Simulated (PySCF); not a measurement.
The cost of calculations on AsH3SF

AsH3SF has 6 atoms, and is taken here with a charge of −1 and with spin multiplicity 1. An NMR calculation at the PBE0/aug-pcSseg-2 level (259 basis functions) needed 60 s in PySCF, on 1 thread of an Arm Neoverse N1. Every run below took under five minutes.

Neighbour distances: As–S 2.59 Å, As–F 1.94 Å, As–H 1.52 Å, S–H 1.34 Å. TDDFT calculation with polarisability, computed with PySCF 2.14.0 (with in-house routines). Settings: def2-TZVPD (167 functions); density fitting. CAM-B3LYP (6 singlets and 2 triplets) took 27 s on 1 thread of an Arm Neoverse N1. Result: lowest singlet excitation 4.52 eV, HOMO–LUMO gap 7.13 eV.

The geometry is the same as above. NMR calculation with field gradients and a triplet excitation, run with PySCF 2.14.0 (with in-house routines). Settings: aug-pcSseg-2 (259 functions); density fitting. PBE0 took 60 s on 1 thread of an Arm Neoverse N1. Result: mean H shielding 28.24 ppm, HOMO–LUMO gap 4.61 eV.

Each time is the wall time of a single run on a shared host, where other jobs can slow it. Results belong to these settings; their convergence is not shown here.
